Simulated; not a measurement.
# C3H2AlF: results and run times by method

C3H2AlF (SMILES C#C[CH-][Al+][F]) has 7 atoms, and is taken here as neutral and with spin multiplicity 3, which need not be its ground state. A run at the CCSD(T)/def2-SVP level (84 basis functions) finished in 52 s, on 1 thread of an AMD EPYC (Zen 3). Every run below took under a minute.

Neighbour distances: Al–F 1.67 Å, Al–C 1.96 Å, C–C 1.23 to 1.37 Å, C–H 1.07 to 1.10 Å. Single points, computed with an electronic-structure code. Settings: unrestricted. Each one ran with 1 thread of an AMD EPYC (Zen 3).
- MP2 (def2-TZVPP, 194 functions; 9 frozen orbitals): 29 s; energy −456.90452 hartree, correlation energy −0.71747 hartree
- CCSD(T) (def2-SVP, 84 functions; 9 frozen orbitals): 52 s; energy −456.46948 hartree, correlation energy −0.62732 hartree

No ratio is drawn from the two times, since the runs differ in settings. ⟨S²⟩ of the unrestricted determinant reaches 2.22, against 2.00 for a pure spin state.

Another geometry was used too. Neighbour distances: Al–F 1.66 Å, Al–C 2.00 Å, C–C 1.22 to 1.36 Å, C–H 1.05 to 1.09 Å. Single point, computed with an electronic-structure code. Settings: def2-SVP (84 functions); unrestricted; no search from other starts. r²SCAN-D4 took 10 s on 1 thread of an AMD EPYC (Zen 3). Result: energy −457.34161 hartree.

The CCSD(T)/def2-SVP run was launched with `dft run input.yaml --threads 1 --pin off --max-ram 2610MiB --events-out events.jsonl --progress --plain --runs-dir runs`.

Times are wall-clock times, each measured once on a host shared with other jobs, which makes it rough. The program was a development build of December 2026, and later builds may differ in speed. Unless noted, its times include a search for a lower state from other starts. Results belong to these settings; their convergence is not shown here.
